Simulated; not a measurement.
# MgGeN2: results and run times by method

The system is a crystal of composition MgGeN2. A run at the G₀W₀@PBE level (4 atoms, 4×4×4 k mesh) took 12 min, on 2 threads of an Arm Neoverse N1.

Cell: 4 atoms, space group P-4m2, edges of 3.117, 3.117 and 4.787 Å, angles of 90°, 11.63 Å³ per atom. Single points, run with an electronic-structure code. Settings: no spin polarisation. Each one ran with 2 threads of an Arm Neoverse N1.

| Method | Basis | k mesh | Gap (eV) | Pressure (GPa) | Largest force (eV/Å) | Wall time | Notes |
| --- | --- | --- | --- | --- | --- | --- | --- |
| PBE | PAW, 420 eV | 8×8×6 | 1.86 | 5.2 | 0.241 | 9.8 s | also forces, stress, bands on a path and fields on a grid |
| r²SCAN | PAW, 500 eV | 8×8×6 | 2.33 | 0.0 | 0.000 | 14 s | also forces, stress and bands on a path |
| HSE06 | PAW, 420 eV | 6×6×4 | 3.21 | −0.8 | 0.117 | 1.9 min | also forces, stress and bands on a path |
| PBE0 | PAW, 420 eV | 6×6×4 | 3.91 | −0.9 | 0.125 | 1.8 min | also forces, stress and bands on a path |
| G₀W₀@PBE | PAW, 420 eV | 4×4×4 | 3.14 | – | – | 12 min | 344 empty bands; screening to 220 eV; contour deformation |

No ratio to PBE is drawn for the higher levels, since the runs differ in settings. The 3.14 eV of G₀W₀@PBE is a quasiparticle gap; its starting point has 1.85 eV.

The starting cell is the same as above. Relaxation of cell and atoms, run with an electronic-structure code. Settings: plane waves to 420 eV with PAW; a 6×6×4 k mesh; no spin polarisation. HSE06 took 3.0 min on 2 threads of an Arm Neoverse N1. Result: relaxed volume 11.58 Å³/atom, gap 3.24 eV.

Starting cell: 4 atoms, space group P-4m2, edges of 3.150, 3.150 and 4.832 Å, angles of 90°, 11.98 Å³ per atom. Relaxations of cell and atoms, computed with an electronic-structure code. Further output: fields on a grid. Settings: an 8×8×6 k mesh; no spin polarisation. Each run used 2 threads of an Arm Neoverse N1.

| Method | Basis | Relaxed volume (Å³/atom) | Gap (eV) | Wall time |
| --- | --- | --- | --- | --- |
| PBEsol | PAW, 420 eV | 11.68 | 1.75 | 37 s |
| r²SCAN | PAW, 500 eV | 11.63 | 2.33 | 53 s |

No ratio is drawn from the two times, since the runs differ in settings.

The G₀W₀@PBE run was launched with `dft run input.yaml --threads 2 --pin off --max-ram 2211MiB --backend cpu --events-out ev --progress --plain --runs-dir out`.

Each time is the wall time of a single run on a host shared with other jobs, which makes it rough. The times of the program are those of a development build of December 2026. Gaps are read on the k mesh, which can miss the band edges. The results hold for the settings shown, and need not be converged.
